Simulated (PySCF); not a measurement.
# How long does PBE0 take for C4H5S3?

C4H5S3 (SMILES CS[c+]1sccs1) has 12 atoms, and is taken here with a charge of +1 and with spin multiplicity 1. An NMR calculation at the PBE0/pcSseg-1 level (165 basis functions) finished in 22 s in PySCF, on 1 thread of an Arm Neoverse V2.

Neighbour distances: C–S 1.71 to 1.81 Å, C–C 1.34 Å, C–H 1.08 to 1.09 Å. NMR calculations, run with PySCF 2.14.0 (with in-house routines). Settings: density fitting. Each run used 1 thread of an Arm Neoverse V2.

| Method | Basis | Mean C shielding (ppm) | Mean H shielding (ppm) | HOMO–LUMO gap (eV) | Wall time | Notes |
| --- | --- | --- | --- | --- | --- | --- |
| revPBE | ANO-RCC-VDZP (135 functions) | 58.1 | 26.40 | 2.81 | 39 s | continuum solvent, benzene |
| LC-ωPBE | pcSseg-1 (165 functions) | 45.7 | 26.41 | 8.80 | 21 s | continuum solvent, chloroform |
| PBE0 | pcSseg-1 (165 functions) | 49.3 | 26.38 | 4.49 | 22 s | also field gradients and a triplet excitation |

No ratio to revPBE/ANO-RCC-VDZP is drawn for LC-ωPBE/pcSseg-1 or PBE0/pcSseg-1, since the runs differ in settings.

Times are wall-clock times, each measured once on a host shared with other jobs, which makes it rough. The results hold for the settings shown, and need not be converged.
